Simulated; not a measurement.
# What PBE and CCSDT(Q) cost for MoHO

MoHO has 3 atoms, and is taken here as neutral and with spin multiplicity 4, which need not be its ground state. A run at the CCSDT(Q)/def2-TZVPP level (101 basis functions) finished in 61 s, on one NVIDIA H100 GPU and 2 threads of an AMD EPYC 7R13 (Zen 3).

Neighbour distances: Mo–O 1.66 Å, Mo–H 1.74 Å. Single points, computed with an electronic-structure code. Settings: core potential.

| Method | Basis | Energy (hartree) | Correlation energy (hartree) | Wall time | Hardware | Notes |
| --- | --- | --- | --- | --- | --- | --- |
| PBE | def2-TZVPP (101 functions) | −143.97442 | – | 15 s | 1 × NVIDIA H100 + 2 threads, AMD EPYC 7R13 (Zen 3) | unrestricted |
| r²SCAN | def2-TZVPP (101 functions) | −144.02474 | – | 9.5 s | 1 × NVIDIA H100 + 2 threads, AMD EPYC 7R13 (Zen 3) | unrestricted |
| HF | def2-TZVPP (101 functions) | −142.98973 | – | 6.0 s | 1 thread, AMD EPYC 7R13 (Zen 3) | unrestricted |
| B3LYP | def2-TZVPP (101 functions) | −144.04276 | – | 6.5 s | 1 × NVIDIA H100 + 2 threads, AMD EPYC 7R13 (Zen 3) | unrestricted |
| PBE0 | def2-TZVPP (101 functions) | −143.92424 | – | 9.5 s | 1 × NVIDIA H100 + 2 threads, AMD EPYC 7R13 (Zen 3) | unrestricted |
| ωB97M-V | def2-TZVPP (101 functions) | −143.89405 | – | 9.5 s | 1 × NVIDIA H100 + 2 threads, AMD EPYC 7R13 (Zen 3) | unrestricted |
| B2PLYP | def2-TZVPP (101 functions) | −143.79682 | – | 4.9 s | 1 × NVIDIA H100 + 2 threads, AMD EPYC 7R13 (Zen 3) | 5 frozen orbitals; unrestricted |
| MP2 | def2-SVP (50 functions) | −143.20949 | −0.35670 | 4.2 s | 1 thread, Arm Neoverse V1 | 5 frozen orbitals; restricted open-shell |
| RPA@PBE | def2-TZVPP (101 functions) | −143.61141 | −0.66937 | 7.0 s | 1 × NVIDIA H100 + 2 threads, AMD EPYC 7R13 (Zen 3) | 5 frozen orbitals; unrestricted |
| CCSD(T) | def2-TZVPP (101 functions) | −143.42719 | −0.43745 | 15 s | 1 × NVIDIA H100 + 2 threads, AMD EPYC 7R13 (Zen 3) | 5 frozen orbitals; unrestricted |
| CCSD(T) | def2-QZVPP (168 functions) | −143.45876 | −0.46267 | 53 s | 1 × NVIDIA H100 + 2 threads, AMD EPYC 7R13 (Zen 3) | 5 frozen orbitals; unrestricted |
| CCSDT(Q) | def2-TZVPP (101 functions) | −143.43159 | −0.44185 | 61 s | 1 × NVIDIA H100 + 2 threads, AMD EPYC 7R13 (Zen 3) | 5 frozen orbitals; unrestricted |

No ratio to PBE/def2-TZVPP is drawn for the higher levels, because of different hardware or settings or searches for a lower state. ⟨S²⟩ of the unrestricted determinant reaches 4.06, against 3.75 for a pure spin state. CCSDT(Q)/def2-TZVPP lies 4.40 millihartree below CCSD(T)/def2-TZVPP. The T1 diagnostic reaches 0.064, so coupled cluster is less dependable here than usual.

The CCSDT(Q)/def2-TZVPP run was launched with `dft run in.yaml --threads 2 --pin off --events-out ev --progress --plain --max-ram 24576MiB --backend cuda --devices 0, --max-vram 18GiB`.

Each time is the wall time of a single run on a shared host, where other jobs can slow it. Other jobs may have used the GPU too. The program was a development build of December 2026, and later builds may differ in speed. Unless noted, its times include a search for a lower state from other starts. Results belong to these settings; their convergence is not shown here.
